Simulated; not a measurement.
C3H4Ca at 2 levels of theory: results, times and hardware

C3H4Ca (SMILES C#[C][Ca][CH3]) has 8 atoms, and is taken here as neutral and with spin multiplicity 1. A run at the r²SCAN-D4/def2-SVP level (86 basis functions) finished in 2.8 s, on 2 threads of an Intel Xeon at 2.5 GHz (Skylake/Cascade Lake). Every run below took under ten seconds.

Neighbour distances: Ca–C 2.26 to 2.30 Å, C–C 1.21 Å, C–H 1.06 to 1.10 Å. Single points, run with an electronic-structure code. Hardware for each run: 2 threads of an Intel Xeon at 2.5 GHz (Skylake/Cascade Lake).

Method     Basis                    Energy (hartree)  HOMO–LUMO gap (eV)  Wall time  Notes
r²SCAN-D4  def2-SVP (86 functions)  −793.93428        3.00                2.8 s      no search from other starts
HF         STO-3G (32 functions)    −784.32832        –                   0.45 s

No ratio is drawn from the two times, since the runs differ in settings.

The r²SCAN-D4/def2-SVP run was launched with:
    dft run input.yaml --threads 2 --pin off --max-ram 4350MiB --events-out events.jsonl --progress --plain --runs-dir runs

Times are wall-clock times, each measured once on a shared host, where other jobs can slow it. The times of the program are those of a development build of December 2026. Unless noted, its times include a search for a lower state from other starts. Results belong to these settings; their convergence is not shown here.
